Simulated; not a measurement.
# The cost of calculations on C4H12AlN

C4H12AlN has 18 atoms, and is taken here with a charge of +1 and with spin multiplicity 2. A run at the r²SCAN50-D3(BJ)/pcseg-2 level (352 basis functions) took 16 s, on 4 threads of an Intel Xeon 6975P-C (Granite Rapids).

Neighbour distances include: Al–N 1.78 Å, Al–C 1.97 Å, C–C 1.53 Å, N–H 1.01 Å. Single point, computed with an electronic-structure code. Settings: pcseg-2 (352 functions); unrestricted. r²SCAN50-D3(BJ) took 16 s on 4 threads of an Intel Xeon 6975P-C (Granite Rapids). Result: energy −456.43515 hartree.

Another geometry was used too. Neighbour distances include: Al–N 1.78 Å, Al–C 1.97 Å, C–C 1.53 to 1.54 Å, N–H 1.02 Å. Single point, computed with an electronic-structure code. Settings: 6-31++G** (184 functions); unrestricted; no search from other starts. B3LYP5 took 7.5 s on 4 threads of an Arm Neoverse V2. Result: energy −456.38972 hartree.

The r²SCAN50-D3(BJ)/pcseg-2 run was launched with `dft run in.yaml --threads 4 --pin off --events-out ev --progress --plain --max-ram 11315MiB`.

Times are wall-clock times, each measured once on a shared host, where other jobs can slow it. The times of the program are those of a development build of December 2026. Unless noted, its times include a search for a lower state from other starts. The results hold for the settings shown, and need not be converged.
